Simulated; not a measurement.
BSiH4S: results and run times by method

BSiH4S (SMILES B.[SiH]#[S+]) has 7 atoms, and is taken here with a charge of +1 and with spin multiplicity 1. A run at the r²SCAN-D4/def2-SVP level (70 basis functions) finished in 5.1 s, on 1 thread of an Intel Xeon at 2.5 GHz (Skylake/Cascade Lake). Every run below took under ten seconds.

Neighbour distances: Si–S 1.96 Å, Si–H 1.45 Å, B–H 1.16 to 1.20 Å. No bond of normal length joins BH3 and SiHS, which come within 2.23 Å. Single points, run with an electronic-structure code. Hardware for each run: 1 thread of an Intel Xeon at 2.5 GHz (Skylake/Cascade Lake).

Method     Basis                    Energy (hartree)  HOMO–LUMO gap (eV)  Wall time  Notes
r²SCAN-D4  def2-SVP (70 functions)  −714.24269        3.75                5.1 s      no search from other starts
HF         STO-3G (27 functions)    −705.17119        –                   0.64 s

No ratio is drawn from the two times, since the runs differ in settings. A busy host probably lengthened the run of r²SCAN-D4/def2-SVP.

The r²SCAN-D4/def2-SVP run was launched with:
    dft run input.yaml --threads 1 --pin off --max-ram 2610MiB --events-out events.jsonl --progress --plain --runs-dir runs

Each time is the wall time of a single run on a shared host, where other jobs can slow it. The program was a development build of December 2026, and later builds may differ in speed. Unless noted, its times include a search for a lower state from other starts. The results hold for the settings shown, and need not be converged.
